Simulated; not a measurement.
# C4H2Te: results and run times by method

C4H2Te (SMILES C=C=C=C=[Te]) has 7 atoms, and is taken here as neutral and with spin multiplicity 1. A run at the CCSD(T)/def2-SVP level (92 basis functions) took 15 s, on 1 thread of an Arm Neoverse V2. Every run below took under a minute.

Neighbour distances: C–Te 1.92 Å, C–C 1.28 to 1.31 Å, C–H 1.10 Å. Single points, computed with an electronic-structure code. Settings: core potential. Each run used 1 thread of an Arm Neoverse V2.

| Method | Basis | Energy (hartree) | Correlation energy (hartree) | HOMO–LUMO gap (eV) | Dipole (D) | Wall time | Notes |
| --- | --- | --- | --- | --- | --- | --- | --- |
| PBE0 | def2-TZVPD (225 functions) | −421.39977 | – | 2.65 | 1.54 | 12 s | also forces |
| MP2 | def2-TZVPP (202 functions) | −420.62108 | −1.07481 | – | – | 13 s | 8 frozen orbitals |
| CCSD(T) | def2-SVP (92 functions) | −420.04933 | −0.68838 | – | – | 15 s | 8 frozen orbitals |

No ratio to PBE0/def2-TZVPD is drawn for MP2/def2-TZVPP or CCSD(T)/def2-SVP, since the runs differ in settings.

Another geometry was used too. Neighbour distances: C–Te 1.92 Å, C–C 1.26 to 1.30 Å, C–H 1.08 Å. Single point, computed with an electronic-structure code. Settings: def2-SVP (92 functions); no search from other starts; core potential. r²SCAN-D4 took 2.3 s on 1 thread of an Arm Neoverse V2. Result: energy −421.41725 hartree.

The CCSD(T)/def2-SVP run was launched with `dft run input.yaml --threads 1 --pin off --max-ram 2610MiB --events-out events.jsonl --progress --plain --runs-dir runs`.

Each time is the wall time of a single run on a host shared with other jobs, which makes it rough. The program was a development build of December 2026, and later builds may differ in speed. Unless noted, its times include a search for a lower state from other starts. Results belong to these settings; their convergence is not shown here.
